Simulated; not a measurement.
The cost of calculations on Ca4PbN4

The system is a periodic cell of composition Ca4PbN4. A run at the r²SCAN level (18 atoms, 5×5×3 k mesh) finished in 3.7 min, on 1 thread of an Arm Neoverse V2. Every run below took under five minutes.

Cell: 18 atoms, space group P-1, edges of 6.196, 6.222 and 9.337 Å, angles of 71.7°, 85° and 68.7°, 17.68 Å³ per atom. Single points with forces, stress, populations and field gradients, run with an electronic-structure code. Settings: a 5×5×3 k mesh; no spin polarisation. Hardware for each run: 1 thread of an Arm Neoverse V2.

Method  Basis        Gap (eV)  Pressure (GPa)  Largest force (eV/Å)  Wall time
PBE     PAW, 420 eV  0.84      −0.3            0.025                 1.7 min
r²SCAN  PAW, 500 eV  1.13      −2.1            0.174                 3.7 min

No cost ratio is given, since the runs differ in settings.

The r²SCAN run was launched with:
    dft run input.yaml --threads 1 --pin off --max-ram 2560MiB --backend cpu --events-out ev --progress --plain --runs-dir out

Each time is the wall time of a single run on a shared host, where other jobs can slow it. The times of the program are those of a development build of December 2026. Gaps are read on the k mesh, which can miss the band edges. Results belong to these settings; their convergence is not shown here.
